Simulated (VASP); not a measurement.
# How long does HSE06 take for CoSi15O32?

The system is a supercell of composition CoSi15O32. A run at the HSE06 level (48 atoms, 1×1×1 k mesh) needed 17 min in VASP, on one NVIDIA H100 GPU and 4 MPI ranks on an AMD EPYC 7R13 (Zen 3).

Cell: 48 atoms, edges of 10.098 Å, angles of 119.6°, 119.6° and 90.7°, 15.27 Å³ per atom. Single points with forces, stress and populations, computed with VASP 6.6.1. Settings: plane waves to 520 eV with PAW (Co, O, Si); a 1×1×1 k mesh; spin-polarised; total moment held.
- PBE: 11 min with 1 MPI rank on an Intel Xeon Platinum 8375C (Ice Lake); pressure −0.2 GPa, largest force 0.071 eV/Å, net moment 3.00 μB
- HSE06 (PRECFOCK = Fast; also field gradients): 17 min on one NVIDIA H100 GPU and 4 MPI ranks on an AMD EPYC 7R13 (Zen 3); pressure −4.9 GPa, largest force 0.441 eV/Å, net moment 3.00 μB

No ratio is drawn from the two times, since the runs differ in hardware and settings. The time of HSE06 includes a first step with PBE, which took 3.4 min. A busy host probably lengthened the run of HSE06.

Each step of the HSE06 run was launched with `mpirun -np 4 vasp_std > vasp.out`.

Each time is the wall time of a single run on a shared host, where other jobs can slow it. Other jobs may have used the GPU too. The 1×1×1 mesh is coarse, and a denser one would cost more. The results hold for the settings shown, and need not be converged.
